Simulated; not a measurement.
How long does CCSD(T) take for CH10BNSi?

CH10BNSi has 14 atoms, and is taken here as neutral and with spin multiplicity 1. A run at the CCSD(T)/def2-TZVPP level (275 basis functions) needed 2.5 min, on 4 threads of an Arm Neoverse V1.

Neighbour distances include: B–Si 2.21 Å, C–N 1.44 Å, B–N 1.56 Å, Si–H 1.48 to 1.49 Å. The geometry comes from a search for a transition state. Single points, run with an electronic-structure code. Each run used 4 threads of an Arm Neoverse V1.

Method     Basis                       Energy (hartree)  Correlation energy (hartree)  HOMO–LUMO gap (eV)  Wall time  Notes
BLYP-D4    def2-TZVPP (275 functions)  −413.14366        –                             –                   2.3 s
PBE-D4     def2-TZVPP (275 functions)  −412.88245        –                             –                   2.2 s
B97M-V     def2-TZVPP (275 functions)  −413.12781        –                             –                   10 s
r²SCAN-D4  def2-TZVPP (275 functions)  −413.09949        –                             –                   4.0 s
HF         STO-3G (34 functions)       −406.82230        –                             –                   0.10 s
B3LYP-D4   def2-TZVPP (275 functions)  −413.25351        –                             –                   2.7 s
PBE0-D4    def2-TZVPP (275 functions)  −412.93145        –                             6.16                3.0 s
ωB97M-V    def2-TZVPP (275 functions)  −413.09109        –                             –                   8.5 s
B2PLYP     def2-TZVPP (275 functions)  −412.95644        –                             –                   5.5 s      8 frozen orbitals
MP2        def2-QZVPP (541 functions)  −412.45372        −0.72376                      –                   28 s       8 frozen orbitals
RPA@PBE    def2-TZVPP (275 functions)  −412.86876        −1.20414                      –                   6.0 s      8 frozen orbitals
CCSD(T)    def2-TZVPP (275 functions)  −412.47920        −0.76471                      –                   2.5 min    8 frozen orbitals

With matching settings and hardware, B2PLYP/def2-TZVPP took about 2.6 times as long as PBE-D4/def2-TZVPP, RPA@PBE/def2-TZVPP about 2.8 times and CCSD(T)/def2-TZVPP about 70 times. No ratio to PBE-D4/def2-TZVPP is drawn for MP2/def2-QZVPP, since the runs differ in settings.

The CCSD(T)/def2-TZVPP run was launched with:
    dft run in.yaml --threads 4 --pin off --events-out ev --progress --plain --max-ram 9574MiB

Times are wall-clock times, each measured once on a shared host, where other jobs can slow it. The program was a development build of December 2026, and later builds may differ in speed. Unless noted, its times include a search for a lower state from other starts. Results belong to these settings; their convergence is not shown here.
